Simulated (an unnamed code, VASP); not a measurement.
# The cost of calculations on NbP

The system is a crystal of composition NbP. A run at the B3LYP level (4 atoms, 6×6×6 k mesh) took 15 min in the unnamed code, on 2 threads of an Intel Xeon Platinum 8375C (Ice Lake).

Cell: 4 atoms, space group I4_1md, edges of 6.210 Å, angles of 148.7°, 148.7° and 44.8°, 16.10 Å³ per atom. Single points with forces and stress, run with the unnamed code. Settings: no spin polarisation.

| Method | Basis | k mesh | Gap (eV) | Pressure (GPa) | Largest force (eV/Å) | Wall time | Hardware | Notes |
| --- | --- | --- | --- | --- | --- | --- | --- | --- |
| PBE | PAW, 420 eV | 8×8×8 | none | −1.0 | 0.021 | 5.3 s | 4 threads, Arm Neoverse N1 | also populations and fields on a grid |
| r²SCAN | PAW, 500 eV | 9×9×9 | none | −1.6 | 0.010 | 38 s | 1 thread, Intel Xeon at 2.3 GHz | also bands on a path |
| B3LYP | PAW, 420 eV | 6×6×6 | – | 2.6 | 0.022 | 15 min | 2 threads, Intel Xeon Platinum 8375C (Ice Lake) | also bands on a path and fields on a grid |
| HSE06 | PAW, 420 eV | 8×8×8 | none | −5.5 | 0.001 | 3.5 min | 1 × NVIDIA H100 + 2 threads, AMD EPYC 7R13 (Zen 3) | also bands on a path |
| PBE0 | PAW, 420 eV | 8×8×8 | none | −5.7 | 0.010 | 58 s | 1 × NVIDIA H100 + 2 threads, AMD EPYC 7R13 (Zen 3) |  |

No ratio to PBE is drawn for the higher levels, since the runs differ in hardware and settings.

Starting cell: 4 atoms, space group I4_1md, edges of 6.192 Å, angles of 148.7°, 148.7° and 44.9°, 16.01 Å³ per atom. Relaxations of cell and atoms, run with VASP 6.6.1. Settings: plane waves to 600 eV with PAW (Nb_sv, P); a 10×10×10 k mesh; no spin polarisation. Hardware for each run: 1 MPI rank on an AMD EPYC (Zen 5).

| Method | Relaxed volume (Å³/atom) | Gap (eV) |
| --- | --- | --- |
| LDA | 15.32 | none |
| r²SCAN | 15.94 | none |

The cell relaxes to 15.94 Å³ per atom with r²SCAN, against 15.32 with LDA.

Starting cell: 4 atoms, space group I4_1md, edges of 6.199 Å, angles of 148.8°, 148.8° and 44.8°, 15.97 Å³ per atom. Relaxation of cell and atoms, run with the unnamed code. Settings: plane waves to 420 eV with PAW; a 6×6×6 k mesh; no spin polarisation. HSE06 took 7.0 min on 4 threads of an Arm Neoverse N1. Result: relaxed volume 15.68 Å³/atom, gap 0.17 eV.

The B3LYP run was launched with `dft run input.yaml --threads 2 --pin off --max-ram 5632MiB --backend cpu --events-out ev --progress --plain --runs-dir out`.

Each time is the wall time of a single run on a shared host, where other jobs can slow it. Other jobs may have used the GPU too. The times of the unnamed code are those of a development build of December 2026. Gaps are read on the k mesh, which can miss the band edges. The results hold for the settings shown, and need not be converged.
